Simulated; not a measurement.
# What PBE and B3LYP cost for ZnTe2

ZnTe2 has 3 atoms, and is taken here as neutral and with spin multiplicity 1. A run at the B3LYP-D4/def2-TZVP level (148 basis functions) finished in 10 s, on 4 threads of an Arm Neoverse V1, building on an earlier run. Every run below took under a minute.

Neighbour distances: Zn–Te 2.45 Å. Single points, run with an electronic-structure code. Settings: def2-TZVP (148 functions); no search from other starts; core potential; started from an earlier run. Each one ran with 4 threads of an Arm Neoverse V1.

| Method | Energy (hartree) | HOMO–LUMO gap (eV) | Wall time | Notes |
| --- | --- | --- | --- | --- |
| PBE-D4 | −2315.19380 | – | 10 s | also forces |
| revPBE-D4 | −2315.44520 | – | 6.5 s |  |
| r²SCAN-D4 | −2315.65706 | – | 15 s |  |
| B3LYP-D4 | −2315.69237 | 0.58 | 10 s |  |
| PBE0-D4 | −2315.22802 | 0.87 | 12 s |  |

No ratio to PBE-D4 is drawn for r²SCAN-D4, B3LYP-D4 or PBE0-D4, since the runs differ in settings.

The B3LYP-D4 run was launched with `dft run in.yaml --threads 4 --pin off --events-out ev --progress --plain --max-ram 3916MiB`.

Times are wall-clock times, each measured once on a shared host, where other jobs can slow it. The times of the program are those of a development build of December 2026. The results hold for the settings shown, and need not be converged.
